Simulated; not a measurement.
# TaN4H9O: results and run times by method

TaN4H9O has 15 atoms, and is taken here as neutral and with spin multiplicity 1. A run at the CCSD(T)/def2-TZVP level (243 basis functions) needed 4.3 min, on 8 threads of an Arm Neoverse V1.

Neighbour distances: Ta–O 1.94 Å, Ta–N 1.98 to 2.01 Å, O–H 0.96 Å, N–H 1.01 to 1.02 Å. Single points, computed with an electronic-structure code. Settings: core potential. Each run used 8 threads of an Arm Neoverse V1.

| Method | Basis | Energy (hartree) | Dipole (D) | Wall time | Notes |
| --- | --- | --- | --- | --- | --- |
| LDA | def2-TZVPP | −354.54126 | 0.78 | 2.1 s | also forces |
| PBE-D4 | def2-TZVPP | −356.70455 | 0.73 | 3.0 s | also forces |
| B97M-V | def2-TZVPP | −356.95103 | 0.70 | 12 s | also forces |
| r²SCAN-D4 | def2-TZVPP | −356.88669 | 0.74 | 5.8 s | also forces |
| B3LYP-D4 | def2-TZVPP | −357.05287 | 0.76 | 5.5 s | also forces |
| PBE0-D4 | def2-TZVPP | −356.66196 | 0.76 | 5.5 s | also forces |
| ωB97M-V | def2-TZVPP | −356.80242 | 0.73 | 13 s | also forces |
| PBE-QIDH | def2-TZVPP | −356.51373 | – | 8.1 s |  |
| MP2 | def2-TZVPP | −356.11613 | – | 4.9 s |  |
| CCSD(T) | def2-TZVP (243 functions) | −356.11070 | – | 4.3 min |  |

At the same numerical settings on the same kind of machine, r²SCAN-D4/def2-TZVPP took about 2.0 times as long as PBE-D4/def2-TZVPP, and ωB97M-V/def2-TZVPP about 4.3 times. No ratio to PBE-D4/def2-TZVPP is drawn for PBE-QIDH/def2-TZVPP, MP2/def2-TZVPP or CCSD(T)/def2-TZVP, since the runs differ in settings.

The CCSD(T)/def2-TZVP run was launched with `dft run input.yaml --threads 8 --pin off --max-ram 18432MiB --backend cpu --events-out ev --progress --plain --runs-dir out`.

Each time is the wall time of a single run on a shared host, where other jobs can slow it. The program was a development build of December 2026, and later builds may differ in speed. Unless noted, its times include a search for a lower state from other starts. The results hold for the settings shown, and need not be converged.
